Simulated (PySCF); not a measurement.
# Timings for C6H5F3O: ωB97X-D and B3LYP

C6H5F3O (SMILES FCc1cocc1C(F)F) has 15 atoms, and is taken here as neutral and with spin multiplicity 1. A run at the B3LYP/def2-SVP level (165 basis functions) needed 11 s in PySCF, on 1 thread of an Arm Neoverse V1. Every run below took under a minute.

Neighbour distances: C–F 1.36 to 1.37 Å, C–O 1.33 to 1.34 Å, C–C 1.36 to 1.49 Å, C–H 1.07 to 1.10 Å. NMR calculation, computed with PySCF 2.14.0 (with in-house routines). Settings: pcSseg-1 (195 functions); density fitting; continuum solvent, methanol. ωB97X-D took 36 s on 1 thread of an Arm Neoverse V1. Result: mean C shielding 60.9 ppm, mean H shielding 24.66 ppm, HOMO–LUMO gap 10.61 eV.

The geometry is the same as above. Single point, run with PySCF 2.14.0 (with in-house routines). Settings: def2-SVP (165 functions); density fitting; continuum solvent, methanol. B3LYP took 11 s on 1 thread of an Arm Neoverse V1. Result: energy −605.91314 hartree, HOMO–LUMO gap 6.59 eV, dipole 2.67 D.

Times are wall-clock times, each measured once on a shared host, where other jobs can slow it. The results hold for the settings shown, and need not be converged.
